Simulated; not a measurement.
# Zr32ZnO64 at 2 levels of theory: results, times and hardware

The system is a supercell of composition Zr32ZnO64 with a charge of +2 per cell. A run at the HSE06 level (97 atoms, 1×1×1 shifted k mesh) finished in 34 s, on one NVIDIA GB200 GPU and 8 threads of an Arm Neoverse V2. Every run below took under a minute.

Cell: 97 atoms, edges of 10.256, 10.423 and 10.590 Å, angles of 90°, 99.6° and 90°, 11.51 Å³ per atom. Single point with forces, populations and analysis of states, run with an electronic-structure code. Settings: plane waves to 420 eV with PAW; a 1×1×1 shifted k mesh; no spin polarisation; symmetry off. HSE06 took 34 s on one NVIDIA GB200 GPU and 8 threads of an Arm Neoverse V2. Result: gap 5.35 eV, largest force 0.271 eV/Å.

Starting cell: 97 atoms, edges of 10.256, 10.423 and 10.590 Å, angles of 90°, 99.6° and 90°, 11.51 Å³ per atom. Its atoms' positions may differ from those above. Relaxation of the atoms, computed with an electronic-structure code. Further output: populations. Settings: plane waves to 420 eV with PAW; a 1×1×1 shifted k mesh; no spin polarisation; symmetry off. PBEsol took 7.3 s on one NVIDIA GB200 GPU and 8 threads of an Arm Neoverse V2. Result: gap 3.71 eV.

The HSE06 run was launched with `dft run in.yaml --threads 8 --pin off --max-ram 118750MiB --runs-dir r --events-out ev --progress --plain --backend cuda --devices 0, --max-vram 170GiB`.

Times are wall-clock times, each measured once on a shared host, where other jobs can slow it. Other jobs may have used the GPU too. The times of the program are those of a development build of December 2026. Gaps lie between the cell's highest filled and lowest empty level on the k mesh. Results belong to these settings; their convergence is not shown here.
